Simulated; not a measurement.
The cost of calculations on SiNH3OBr

SiNH3OBr (SMILES [NH][SiH](O)Br) has 7 atoms, and is taken here as neutral and with spin multiplicity 2. A run at the r²SCAN-D4/def2-SVP level (93 basis functions) took 2.3 s, on 2 threads of an Arm Neoverse V2. Every run below took under ten seconds.

Neighbour distances include: Si–Br 2.36 Å, Si–O 1.61 Å, Si–N 1.66 Å, Si–H 1.44 Å. Single points, computed with an electronic-structure code. Settings: unrestricted. Each one ran with 2 threads of an Arm Neoverse V2.

Method     Basis                    Energy (hartree)  Wall time  Notes
r²SCAN-D4  def2-SVP (93 functions)  −2994.85809       2.3 s      no search from other starts
HF         STO-3G (40 functions)    −2959.59797       0.30 s

No ratio is drawn from the two times, since the runs differ in settings.

The r²SCAN-D4/def2-SVP run was launched with:
    dft run input.yaml --threads 2 --pin off --max-ram 4350MiB --events-out events.jsonl --progress --plain --runs-dir runs

Times are wall-clock times, each measured once on a host shared with other jobs, which makes it rough. The program was a development build of December 2026, and later builds may differ in speed. Unless noted, its times include a search for a lower state from other starts. Results belong to these settings; their convergence is not shown here.
